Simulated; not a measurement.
# CH6NOSi at 11 levels of theory: results, times and hardware

CH6NOSi (SMILES C[SiH]([NH])O) has 10 atoms, and is taken here as neutral and with spin multiplicity 2. A run at the CCSD(T)/def2-TZVPP level (219 basis functions) took 4.9 min, on 4 threads of an Arm Neoverse V1. Every run below took under ten minutes.

Neighbour distances include: Si–O 1.64 Å, Si–N 1.75 Å, Si–C 1.86 Å, Si–H 1.50 Å. Single points, run with an electronic-structure code. Settings: unrestricted. Each run used 4 threads of an Arm Neoverse V1.

| Method | Basis | Energy (hartree) | Correlation energy (hartree) | Dipole (D) | Wall time | Notes |
| --- | --- | --- | --- | --- | --- | --- |
| BLYP-D4 | def2-TZVPP (219 functions) | −461.24099 | – | – | 3.6 s |  |
| revPBE-D4 | def2-TZVPP (219 functions) | −461.18577 | – | – | 3.5 s |  |
| B97M-V | def2-TZVPP (219 functions) | −461.18103 | – | – | 13 s |  |
| r²SCAN-D4 | def2-TZVPP (219 functions) | −461.17138 | – | 1.16 | 7.5 s | also forces |
| CAM-B3LYP-D4 | def2-TZVPP (219 functions) | −461.22770 | – | – | 6.0 s |  |
| HSE06-D4 | def2-TZVPP (219 functions) | −460.95654 | – | – | 5.5 s |  |
| PBE0-D4 | def2-TZVPP (219 functions) | −460.97239 | – | – | 4.4 s |  |
| PBE-QIDH | def2-TZVPP (219 functions) | −460.85995 | – | – | 7.5 s | 8 frozen orbitals |
| MP2 | def2-QZVPP (421 functions) | −460.51970 | −0.76452 | – | 32 s | 8 frozen orbitals |
| RPA@PBE | def2-TZVPP (219 functions) | −460.87813 | −1.19557 | – | 6.5 s | 8 frozen orbitals |
| CCSD(T) | def2-TZVPP (219 functions) | −460.51610 | −0.77875 | – | 4.9 min | 8 frozen orbitals |

No ratio to BLYP-D4/def2-TZVPP is drawn for the higher levels, because of different settings or searches for a lower state.

The CCSD(T)/def2-TZVPP run was launched with `dft run in.yaml --threads 4 --pin off --events-out ev --progress --plain --max-ram 10444MiB`.

Times are wall-clock times, each measured once on a shared host, where other jobs can slow it. The program was a development build of December 2026, and later builds may differ in speed. Unless noted, its times include a search for a lower state from other starts. Results belong to these settings; their convergence is not shown here.
